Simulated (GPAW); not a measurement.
# Ag9 at 2 levels of theory: results, times and hardware

The system is a slab of composition Ag9. A run at the r²SCAN level (9 atoms, 11×11×1 k mesh) took 12 min in GPAW, on 1 thread of an Arm Neoverse V2.

Cell: 9 atoms, edges of 2.886, 2.886 and 35.000 Å, angles of 90°, 90° and 120°. Single points with forces, run with GPAW 26.7.0. Settings: plane waves to 450 eV with PAW; an 11×11×1 k mesh; no spin polarisation. Each one ran with 1 thread of an Arm Neoverse V2.
- PBE: 5.7 min; no gap, largest force 0.182 eV/Å
- r²SCAN: 12 min; no gap, largest force 0.285 eV/Å

At the same numerical settings on the same kind of machine, r²SCAN took about 2.2 times as long as PBE.

The r²SCAN run was launched with `OMP_NUM_THREADS=1 python run.py`.

Each time is the wall time of a single run on a host shared with other jobs, which makes it rough. The results hold for the settings shown, and need not be converged.
